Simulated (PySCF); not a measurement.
# ZnN2H4: results and run times by method

The system is ZnN2H4 in a periodic box. A run at the G₀W₀@PBE0 level (7 atoms, 1×1×1 k mesh) took 39 s in PySCF, on 2 threads of an Intel Xeon 6975P-C (Granite Rapids), building on an earlier run. Every run below took under a minute.

Cell: 7 atoms, edges of 14.000, 11.000 and 13.000 Å, angles of 90°. Single points, computed with PySCF 2.14.0. Settings: Gaussian basis pob-tzvp-rev2 (all-electron); a 1×1×1 k mesh; no spin polarisation; integrals read from an earlier run. Hardware for each run: 2 threads of an Intel Xeon 6975P-C (Granite Rapids).
- RPA@PBE (7 frozen bands; time includes a second solve with a finite-size correction): 38 s; correlation energy −5.202 eV/atom
- G₀W₀@PBE0 (7 frozen bands): 39 s; gap 12.26 eV

No cost ratio is given, because of a start from an earlier run. The 12.26 eV of G₀W₀@PBE0 is a quasiparticle gap; its starting point has 8.02 eV.

The G₀W₀@PBE0 run was launched with `OMP_NUM_THREADS=2 python -u run.py > log`.

Times are wall-clock times, each measured once on a host shared with other jobs, which makes it rough. Gaps lie between the cell's highest filled and lowest empty level on the k mesh. Results belong to these settings; their convergence is not shown here.
